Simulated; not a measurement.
# Timings for FeF3: PBE, PBE0 and more

FeF3 has 4 atoms, and is taken here with a charge of −1 and with spin multiplicity 1. A run at the PBE0-D4/def2-TZVPD level (168 basis functions) took 3.9 s, on 4 threads of an Arm Neoverse V2, building on an earlier run.

Neighbour distances: Fe–F 1.71 to 1.72 Å. Single points, computed with an electronic-structure code. Settings: def2-TZVPD (168 functions); no search from other starts; started from an earlier run. Each one ran with 4 threads of an Arm Neoverse V2.
- PBE-D4: 2.6 s; energy −1562.97162 hartree
- r²SCAN-D4: 5.5 s; energy −1563.32744 hartree, HOMO–LUMO gap 0.35 eV
- PBE0-D4: 3.9 s; energy −1562.94346 hartree, HOMO–LUMO gap 4.16 eV

No ratio to PBE-D4 is drawn for r²SCAN-D4 or PBE0-D4, because of a start from an earlier run. The highest filled level lies above zero in at least one run, where the extra charge is then held only by the finite basis.

The PBE0-D4 run was launched with `dft run in.yaml --threads 4 --pin off --events-out ev --progress --plain --max-ram 3916MiB`.

Times are wall-clock times, each measured once on a host shared with other jobs, which makes it rough. The program was a development build of December 2026, and later builds may differ in speed. Results belong to these settings; their convergence is not shown here.
